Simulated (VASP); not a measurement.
# How long does r²SCAN take for LiZn3?

The system is a crystal of composition LiZn3. A relaxation of cell and atoms at the r²SCAN level (4 atoms, 9×9×3 k mesh) took 38 min in VASP, with 1 MPI rank on an Intel Xeon.

Starting cell: 4 atoms, space group P-6m2, edges of 2.798, 2.798 and 8.827 Å, angles of 90°, 90° and 120°, 14.96 Å³ per atom. Relaxations of cell and atoms, run with VASP 6.6.1. Settings: no spin polarisation.
- LDA (plane waves to 750 eV with PAW (Li_sv, Zn); 10×10×3 mesh): 5.8 min with 1 MPI rank on an AMD EPYC (Zen 5); relaxed volume 13.28 Å³/atom, no gap
- PBEsol (plane waves to 750 eV with PAW (Li_sv, Zn); 9×9×3 mesh): 4.0 min with 1 MPI rank on an Intel Xeon; relaxed volume 13.98 Å³/atom, no gap
- r²SCAN (plane waves to 830 eV with PAW (Li_sv, Zn); 9×9×3 mesh): 38 min with 1 MPI rank on an Intel Xeon; relaxed volume 14.13 Å³/atom, no gap

No ratio to LDA is drawn for r²SCAN, since the runs differ in hardware and settings. The time of r²SCAN includes a first relaxation with PBE, which took 6.4 min.

Each step of the r²SCAN run was launched with `mpirun -np 1 vasp_std > vasp.out`.

Each time is the wall time of a single run on a shared host, where other jobs can slow it. Results belong to these settings; their convergence is not shown here.
